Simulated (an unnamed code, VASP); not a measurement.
How long does r²SCAN take for Li3TlSe2?

The system is a crystal of composition Li3TlSe2. A relaxation of cell and atoms at the r²SCAN+rVV10 level (6 atoms, 8×8×2 k mesh) needed 58 s in the unnamed code, on 2 threads of an AMD EPYC 7R13 (Zen 3).

Starting cell: 6 atoms, space group P4/mmm, edges of 3.385, 3.385 and 10.153 Å, angles of 90°, 19.39 Å³ per atom. Relaxation of cell and atoms, run with the unnamed code. Further output: fields on a grid. Settings: plane waves to 500 eV with PAW; an 8×8×2 k mesh; no spin polarisation. r²SCAN+rVV10 took 58 s on 2 threads of an AMD EPYC 7R13 (Zen 3). Result: relaxed volume 20.14 Å³/atom, no gap.

Another cell: 12 atoms, edges of 7.718, 3.236 and 10.432 Å, angles of 99°, 100.5° and 89.9°, 21.07 Å³ per atom. Single point with forces and stress, run with VASP 6.6.1. Settings: plane waves to 750 eV with PAW (Li_sv, Se, Tl_d); a 4×6×2 k mesh; no spin polarisation; PBEsol. Result: no gap, pressure 0.0 GPa, largest force 0.011 eV/Å.

The r²SCAN+rVV10 run was launched with:
    dft run input.yaml --threads 2 --pin off --max-ram 29491MiB --backend cpu --events-out ev --progress --plain --runs-dir out

Times are wall-clock times, each measured once on a host shared with other jobs, which makes it rough. The unnamed code was a development build of December 2026, and later builds may differ in speed. The results hold for the settings shown, and need not be converged.
